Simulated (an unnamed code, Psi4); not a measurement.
What CCSD(T) cost for C2H4ClI

C2H4ClI (SMILES ClCCI) has 8 atoms, and is taken here as neutral and with spin multiplicity 3, which need not be its ground state. A run at the CCSD(T)/def2-SVP level (92 basis functions) needed 3.6 min in the unnamed code, on 1 thread of an Arm Neoverse V1.

Neighbour distances: C–I 2.14 Å, C–Cl 1.79 Å, C–C 1.50 Å, C–H 1.09 Å. Single points, computed with the unnamed code. Settings: unrestricted. Each run used 1 thread of an Arm Neoverse V1.

Method    Basis                      Energy (hartree)  Correlation energy (hartree)  Wall time  Notes
HF        def2-SVP (92 functions)    −833.85051        –                             18 s       core potential
B3LYP     def2-TZVP (173 functions)  −836.52278        –                             80 s       core potential
MP2       def2-SVP (92 functions)    −834.37081        −0.52030                      22 s       11 frozen orbitals; core potential
CCSD(T)   def2-SVP (92 functions)    −834.43307        −0.58256                      3.6 min    11 frozen orbitals; core potential
CCSDT(Q)  STO-3G (50 functions)      −7382.34725       −0.13833                      33 s       25 frozen orbitals; low accuracy setting

No ratio to HF/def2-SVP is drawn for the higher levels, because of different settings or searches for a lower state. MP2/def2-SVP gives 89 % of the correlation energy of CCSD(T)/def2-SVP.

The geometry is the same as above. Single points, run with Psi4 1.11. Settings: def2-SVP (92 functions); unrestricted; core potential.

Method  Energy (hartree)  Correlation energy (hartree)  Dipole (D)  Notes
PBE     −835.83799        –                             1.02        also forces
r²SCAN  −836.18596        –                             1.75
BHLYP   −836.04363        –                             2.02
B2PLYP  −835.61688        –                             –           11 frozen orbitals; density fitting for correlation
MP2     −834.37081        −0.52030                      –           11 frozen orbitals

No ratio to PBE is drawn for the higher levels, since the runs differ in hardware or settings.

The CCSD(T)/def2-SVP run was launched with:
    dft run molecule.yaml --threads 1 --pin off --max-ram 2610MiB --events-out events.jsonl --progress --plain --runs-dir runs

Each time is the wall time of a single run on a shared host, where other jobs can slow it. The unnamed code was a development build of December 2026, and later builds may differ in speed. Unless noted, its times include a search for a lower state from other starts. The results hold for the settings shown, and need not be converged.
